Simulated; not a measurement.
# What PBE and r²SCAN cost for LiAu2In

The system is a crystal of composition LiAu2In. A relaxation of cell and atoms at the r²SCAN level (4 atoms, 12×12×12 k mesh) finished in 70 s, on 1 thread of an Arm Neoverse V2. Every run below took under five minutes.

Starting cell: 4 atoms, space group Fm-3m, edges of 4.628 Å, angles of 60°, 17.52 Å³ per atom. Relaxations of cell and atoms, computed with an electronic-structure code. Settings: a 12×12×12 k mesh; no spin polarisation.
- PBE (plane waves to 420 eV with PAW): 51 s on 1 thread of an Arm Neoverse V1; relaxed volume 18.13 Å³/atom, no gap
- r²SCAN (plane waves to 500 eV with PAW): 70 s on 1 thread of an Arm Neoverse V2; relaxed volume 17.54 Å³/atom, no gap

No ratio is drawn from the two times, since the runs differ in hardware and settings.

The r²SCAN run was launched with `dft run input.yaml --threads 1 --pin off --max-ram 2560MiB --backend cpu --events-out ev --progress --plain --runs-dir out`.

Each time is the wall time of a single run on a shared host, where other jobs can slow it. The program was a development build of December 2026, and later builds may differ in speed. The results hold for the settings shown, and need not be converged.
